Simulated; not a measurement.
# The cost of calculations on CH4B2OSi

CH4B2OSi has 9 atoms, and is taken here with a charge of +1 and with spin multiplicity 2. A run at the revPBE0/def2-TZVP level (185 basis functions) finished in 9.0 s, on 2 threads of an Intel Xeon Platinum 8259CL (Cascade Lake).

Neighbour distances include: B–Si 1.85 Å, C–O 1.14 Å, B–C 1.46 Å, B–B 1.65 Å. Single point, computed with an electronic-structure code. Settings: 6-31G (57 functions); unrestricted. SVWN5 took 1.6 s on 2 threads of an Intel Xeon Platinum 8259CL (Cascade Lake). Result: energy −451.80355 hartree.

Another geometry was used too. Neighbour distances include: B–Si 1.82 Å, C–O 1.15 Å, B–C 1.50 Å, B–B 1.50 Å. The geometry need not be a minimum. Single point, computed with an electronic-structure code. Settings: def2-TZVP (185 functions); unrestricted. revPBE0 took 9.0 s on 2 threads of an Intel Xeon Platinum 8259CL (Cascade Lake). Result: energy −454.43230 hartree.

The revPBE0/def2-TZVP run was launched with `dft run in.yaml --threads 2 --pin off --events-out ev --progress --plain --max-ram 4352MiB`.

Each time is the wall time of a single run on a host shared with other jobs, which makes it rough. The times of the program are those of a development build of December 2026. Unless noted, its times include a search for a lower state from other starts. The results hold for the settings shown, and need not be converged.
